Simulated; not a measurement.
# Timings for Li17Nb15O48: PBE, HSE06 and more

The system is a supercell of composition Li17Nb15O48 with a charge of +1 per cell. A run at the HSE06 level (80 atoms, 1×1×1 k mesh) needed 38 s, on one NVIDIA H100 GPU and 4 threads of an AMD EPYC 7R13 (Zen 3), building on an earlier run. Every run below took under a minute.

Cell: 80 atoms, edges of 11.101 Å, angles of 55.7°, 10.90 Å³ per atom. Single points with forces, run with an electronic-structure code. Settings: a 1×1×1 k mesh; spin-polarised; total moment held. Hardware for each run: one NVIDIA H100 GPU and 4 threads of an AMD EPYC 7R13 (Zen 3).

| Method | Basis | Gap (eV) | Largest force (eV/Å) | Net moment (μB) | Wall time | Notes |
| --- | --- | --- | --- | --- | --- | --- |
| PBE | PAW (an earlier set), 420 eV | 0.32 | 0.019 | 1.00 | 3.1 s | started from an earlier run |
| r²SCAN | PAW (an earlier set), 500 eV | 0.65 | 0.708 | 1.00 | 4.7 s |  |
| HSE06 | PAW (an earlier set), 420 eV | 1.67 | 1.473 | 1.00 | 38 s | started from an earlier run; also populations, field gradients and analysis of states |

No ratio to PBE is drawn for r²SCAN or HSE06, since the runs differ in settings. The gap is 1.35 eV wider with HSE06 than with PBE.

Times are wall-clock times, each measured once on a shared host, where other jobs can slow it. Other jobs may have used the GPU too. The program was a development build of December 2026, and later builds may differ in speed. With spin, its times can include a search for a lower state. Gaps lie between the cell's highest filled and lowest empty level on the k mesh. The 1×1×1 mesh is coarse, and a denser one would cost more. Results belong to these settings; their convergence is not shown here.
